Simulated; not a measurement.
# What PBE and CCSD(T) cost for InF3

InF3 has 4 atoms, and is taken here as neutral and with spin multiplicity 5, which need not be its ground state. A run at the CCSD(T)/def2-TZVPP level (143 basis functions) took 2.1 min, on 4 threads of an Arm Neoverse V1, building on an earlier run.

Neighbour distances: In–F 2.15 Å. No bond of normal length joins InF2 and F, which come within 1.92 Å. Single points, computed with an electronic-structure code. Settings: unrestricted; no search from other starts. Each run used 4 threads of an Arm Neoverse V1.

| Method | Basis | Energy (hartree) | Correlation energy (hartree) | Wall time | Notes |
| --- | --- | --- | --- | --- | --- |
| LDA | def2-TZVP (143 functions) | −487.31152 | – | 0.80 s | core potential; started from an earlier run |
| PBE-D4 | def2-TZVP (143 functions) | −489.27332 | – | 1.4 s | core potential; started from an earlier run |
| r²SCAN-D4 | def2-TZVP (143 functions) | −489.49686 | – | 3.2 s | core potential; started from an earlier run |
| HF | STO-3G (42 functions) | −5976.76173 | – | 0.50 s |  |
| BHLYP-D4 | def2-TZVP (143 functions) | −489.32769 | – | 4.8 s | core potential; started from an earlier run |
| PBE0-D4 | def2-TZVP (143 functions) | −489.24363 | – | 2.1 s | core potential; started from an earlier run |
| r²SCAN0-D4 | def2-TZVP (143 functions) | −489.40184 | – | 4.0 s | core potential; started from an earlier run |
| B2PLYP | def2-TZVP (143 functions) | −489.14577 | – | 4.4 s | 7 frozen orbitals; core potential; started from an earlier run |
| MP2 | def2-TZVP (143 functions) | −488.33263 | −0.90796 | 2.7 s | 7 frozen orbitals; core potential; started from an earlier run |
| RPA@PBE | def2-TZVP (143 functions) | −488.82463 | −1.51970 | 3.0 s | 7 frozen orbitals; core potential; started from an earlier run |
| CCSD(T) | def2-TZVPP (143 functions) | −488.39746 | −0.97280 | 2.1 min | 7 frozen orbitals; core potential; started from an earlier run |

No ratio to PBE-D4/def2-TZVP is drawn for the higher levels, because of different settings or a start from an earlier run. The T1 diagnostic reaches 0.046, so coupled cluster is less dependable here than usual.

The CCSD(T)/def2-TZVPP run was launched with `dft run in.yaml --threads 4 --pin off --events-out ev --progress --plain --max-ram 3916MiB`.

Each time is the wall time of a single run on a host shared with other jobs, which makes it rough. The program was a development build of December 2026, and later builds may differ in speed. The results hold for the settings shown, and need not be converged.
